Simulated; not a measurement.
# BeSnSiH6S: results and run times by method

BeSnSiH6S has 10 atoms, and is taken here as neutral and with spin multiplicity 1. A run at the CCSD(T)/def2-SVP level (101 basis functions) finished in 10 s, on 2 threads of an Arm Neoverse V1.

Neighbour distances include: Sn–S 2.58 Å, Be–Sn 2.65 Å, Si–S 2.13 Å, Sn–H 2.00 to 2.01 Å. Single points, run with an electronic-structure code. Settings: core potential. Each one ran with 2 threads of an Arm Neoverse V1.
- PBE0 (def2-TZVPD, 221 functions; also forces): 12 s; energy −920.11732 hartree, HOMO–LUMO gap 5.29 eV, dipole 1.94 D
- MP2 (def2-TZVPP, 237 functions; 14 frozen orbitals): 7.5 s; energy −918.72743 hartree, correlation energy −0.72443 hartree
- CCSD(T) (def2-SVP, 101 functions; 14 frozen orbitals): 10 s; energy −918.19798 hartree, correlation energy −0.46567 hartree

No ratio to PBE0/def2-TZVPD is drawn for MP2/def2-TZVPP or CCSD(T)/def2-SVP, since the runs differ in settings.

The CCSD(T)/def2-SVP run was launched with `dft run input.yaml --threads 2 --pin off --max-ram 4350MiB --events-out events.jsonl --progress --plain --runs-dir runs`.

Each time is the wall time of a single run on a shared host, where other jobs can slow it. The program was a development build of December 2026, and later builds may differ in speed. Unless noted, its times include a search for a lower state from other starts. Results belong to these settings; their convergence is not shown here.
